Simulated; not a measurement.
# C5H6BNO: results and run times by method

C5H6BNO (SMILES Bc1ccc(C=O)[nH]1) has 14 atoms, and is taken here as neutral and with spin multiplicity 1. A run at the CCSD(T)/def2-SVP level (142 basis functions) took 19 s, on 2 threads of an Intel Xeon 6975P-C (Granite Rapids).

Neighbour distances include: C–O 1.23 Å, C–N 1.36 to 1.38 Å, C–C 1.40 to 1.46 Å, B–C 1.52 Å. Single points, run with an electronic-structure code. Hardware for each run: 2 threads of an Intel Xeon 6975P-C (Granite Rapids).
- MP2 (def2-TZVPP, 332 functions; 8 frozen orbitals): 11 s; energy −348.25698 hartree, correlation energy −1.32121 hartree
- CCSD(T) (def2-SVP, 142 functions; 8 frozen orbitals): 19 s; energy −347.71450 hartree, correlation energy −1.16750 hartree

No ratio is drawn from the two times, since the runs differ in settings.

Another geometry was used too. Neighbour distances include: C–O 1.21 Å, C–N 1.36 to 1.37 Å, C–C 1.39 to 1.44 Å, B–C 1.52 Å. Single point, run with an electronic-structure code. Settings: def2-SVP (142 functions); no search from other starts. r²SCAN-D4 took 1.8 s on 2 threads of an Intel Xeon 6975P-C (Granite Rapids). Result: energy −348.49292 hartree, HOMO–LUMO gap 3.17 eV.

The CCSD(T)/def2-SVP run was launched with `dft run input.yaml --threads 2 --pin off --max-ram 5220MiB --events-out events.jsonl --progress --plain --runs-dir runs`.

Times are wall-clock times, each measured once on a host shared with other jobs, which makes it rough. The program was a development build of December 2026, and later builds may differ in speed. Unless noted, its times include a search for a lower state from other starts. Results belong to these settings; their convergence is not shown here.
